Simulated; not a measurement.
# The cost of calculations on C2H8Si2

C2H8Si2 (SMILES C[SiH+][CH][SiH3]) has 12 atoms, and is taken here with a charge of +1 and with spin multiplicity 2. A run at the r²SCAN-D4/def2-SVP level (104 basis functions) took 3.6 s, on 2 threads of an Arm Neoverse V1. Every run below took under ten seconds.

Neighbour distances: Si–C 1.83 to 1.91 Å, Si–H 1.45 to 1.47 Å, C–H 1.09 Å. Single points, run with an electronic-structure code. Settings: unrestricted. Each one ran with 2 threads of an Arm Neoverse V1.
- r²SCAN-D4 (def2-SVP, 104 functions; no search from other starts): 3.6 s; energy −659.32216 hartree
- HF (STO-3G, 36 functions): 0.18 s; energy −650.46735 hartree

No cost ratio is given, since the runs differ in settings.

The r²SCAN-D4/def2-SVP run was launched with `dft run input.yaml --threads 2 --pin off --max-ram 4350MiB --events-out events.jsonl --progress --plain --runs-dir runs`.

Each time is the wall time of a single run on a host shared with other jobs, which makes it rough. The program was a development build of December 2026, and later builds may differ in speed. Unless noted, its times include a search for a lower state from other starts. Results belong to these settings; their convergence is not shown here.
